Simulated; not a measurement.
# How long does full CI take for CdH2?

CdH2 (SMILES [CdH2]) has 3 atoms, and is taken here as neutral and with spin multiplicity 3, which need not be its ground state. A run at the full CI/STO-3G level (29 basis functions) finished in 11 s, on 1 thread of an Arm Neoverse V1. Every run below took under five minutes.

Neighbour distances: Cd–H 1.66 Å. Single points, run with an electronic-structure code. Settings: STO-3G (29 functions); unrestricted. Hardware for each run: 1 thread of an Arm Neoverse V1.

| Method | Energy (hartree) | Correlation energy (hartree) | Wall time | Notes |
| --- | --- | --- | --- | --- |
| PBE | −5413.89378 | – | 33 s |  |
| SVWN5 | −5409.00307 | – | 22 s |  |
| HF | −5412.49724 | – | 2.4 s |  |
| B3LYP | −5414.48848 | – | 30 s |  |
| CAM-B3LYP | −5414.65119 | – | 46 s |  |
| HSE06 | −5414.21860 | – | 88 s |  |
| B2PLYP | −5414.01457 | – | 40 s | 14 frozen orbitals |
| MP2 | −5412.52528 | −0.02805 | 3.6 s | 14 frozen orbitals |
| RPA@PBE | −5412.58907 | −0.10947 | 45 s | 14 frozen orbitals |
| CCSD(T) | −5412.54618 | −0.04895 | 4.2 s | 14 frozen orbitals |
| CCSDT | −5412.54675 | −0.04951 | 7.5 s | 14 frozen orbitals |
| CCSDT(Q) | −5412.54681 | −0.04957 | 11 s | 14 frozen orbitals |
| CCSDTQ | −5412.54688 | −0.04964 | 3.5 min | 14 frozen orbitals |
| full CI | −5412.54688 | – | 11 s | 14 frozen orbitals |

No ratio to PBE is drawn for the higher levels, because of different settings or searches for a lower state. CCSDTQ lies 0.70 millihartree below CCSD(T).

The full CI run was launched with `dft run job.yaml --threads 1 --pin off --max-ram 2610MiB --events-out events.jsonl --progress --plain --runs-dir runs`.

Times are wall-clock times, each measured once on a shared host, where other jobs can slow it. The times of the program are those of a development build of December 2026. Unless noted, its times include a search for a lower state from other starts. Results belong to these settings; their convergence is not shown here.
